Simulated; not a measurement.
# Timings for SnSi2H2: r²SCAN and PBE0

SnSi2H2 (SMILES [SiH]1=[Sn]=[SiH]1) has 5 atoms, and is taken here as neutral and with spin multiplicity 3, which need not be its ground state. A run at the PBE0/def2-TZVPD level (160 basis functions) finished in 90 s, on 1 thread of an Intel Xeon at 2.5 GHz (Skylake/Cascade Lake). Every run below took under five minutes.

Neighbour distances: Sn–Si 2.57 Å, Si–Si 2.15 Å, Si–H 1.50 Å. Single point, computed with an electronic-structure code. Settings: def2-TZVPD (160 functions); unrestricted; core potential. PBE0 took 90 s on 1 thread of an Intel Xeon at 2.5 GHz (Skylake/Cascade Lake). Result: energy −794.15249 hartree.

Another geometry was used too. Neighbour distances: Sn–Si 2.48 Å, Si–Si 2.25 Å, Si–H 1.47 Å. Single point, run with an electronic-structure code. Settings: def2-SVP (72 functions); unrestricted; no search from other starts; core potential. r²SCAN-D4 took 7.5 s on 1 thread of an Intel Xeon at 2.5 GHz (Skylake/Cascade Lake). Result: energy −794.20967 hartree.

The PBE0/def2-TZVPD run was launched with `dft run input.yaml --threads 1 --pin off --max-ram 2610MiB --events-out events.jsonl --progress --plain --runs-dir runs`.

Each time is the wall time of a single run on a shared host, where other jobs can slow it. The program was a development build of December 2026, and later builds may differ in speed. Unless noted, its times include a search for a lower state from other starts. Results belong to these settings; their convergence is not shown here.
